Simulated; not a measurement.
# The cost of calculations on BSiNH7

BSiNH7 (SMILES N[BH2-][SiH3]) has 10 atoms, and is taken here with a charge of −1 and with spin multiplicity 1. A run at the CCSD(T)/def2-SVPD level (120 basis functions) needed 14 s, on 2 threads of an Arm Neoverse N1. Every run below took under a minute.

Neighbour distances include: B–Si 2.04 Å, B–N 1.55 Å, Si–H 1.52 to 1.53 Å, N–H 1.02 Å. Single points, computed with an electronic-structure code. Each one ran with 2 threads of an Arm Neoverse N1.
- MP2 (def2-TZVPPD, 241 functions; 7 frozen orbitals): 6.9 s; energy −372.69078 hartree, correlation energy −0.50388 hartree
- CCSD(T) (def2-SVPD, 120 functions; 7 frozen orbitals): 14 s; energy −372.49173 hartree, correlation energy −0.49325 hartree

No ratio is drawn from the two times, since the runs differ in settings.

Another geometry was used too. Neighbour distances include: B–Si 1.98 Å, B–N 1.57 Å, Si–H 1.49 to 1.50 Å, N–H 1.02 Å. Single point, computed with an electronic-structure code. Settings: def2-SVPD (120 functions); no search from other starts. r²SCAN-D4 took 3.6 s on 2 threads of an Arm Neoverse N1. Result: energy −373.11178 hartree.

The CCSD(T)/def2-SVPD run was launched with `dft run input.yaml --threads 2 --pin off --max-ram 4350MiB --events-out events.jsonl --progress --plain --runs-dir runs`.

Each time is the wall time of a single run on a shared host, where other jobs can slow it. The program was a development build of December 2026, and later builds may differ in speed. Unless noted, its times include a search for a lower state from other starts. The results hold for the settings shown, and need not be converged.
